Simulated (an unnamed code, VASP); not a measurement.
# MgPt2O3 at 2 levels of theory: results, times and hardware

The system is a crystal of composition MgPt2O3. A relaxation of cell and atoms at the r²SCAN+rVV10 level (6 atoms, 6×6×8 k mesh) took 17 min in VASP, with 1 MPI rank on an Intel Xeon.

Starting cell: 6 atoms, space group P6/mmm, edges of 5.063, 5.063 and 3.336 Å, angles of 90°, 90° and 120°, 12.34 Å³ per atom. Relaxation of cell and atoms, computed with VASP 6.6.1. Settings: plane waves to 660 eV with PAW (Mg, O, Pt); a 6×6×8 k mesh; no spin polarisation. r²SCAN+rVV10 took 17 min with 1 MPI rank on an Intel Xeon. Result: relaxed volume 12.42 Å³/atom, no gap.

The time of r²SCAN+rVV10 includes a first relaxation with PBE, which took 5.1 min.

Starting cell: 6 atoms, space group P6/mmm, edges of 4.962, 4.962 and 2.738 Å, angles of 90°, 90° and 120°, 9.73 Å³ per atom. Relaxation of cell and atoms, computed with the unnamed code. Settings: plane waves to 420 eV with PAW; a 6×6×8 k mesh; no spin polarisation; PBEsol. Result: relaxed volume 12.34 Å³/atom, no gap.

Each step of the r²SCAN+rVV10 run was launched with `mpirun -np 1 vasp_std > vasp.out`.

Times are wall-clock times, each measured once on a shared host, where other jobs can slow it. The unnamed code was a development build of December 2026. The results hold for the settings shown, and need not be converged.
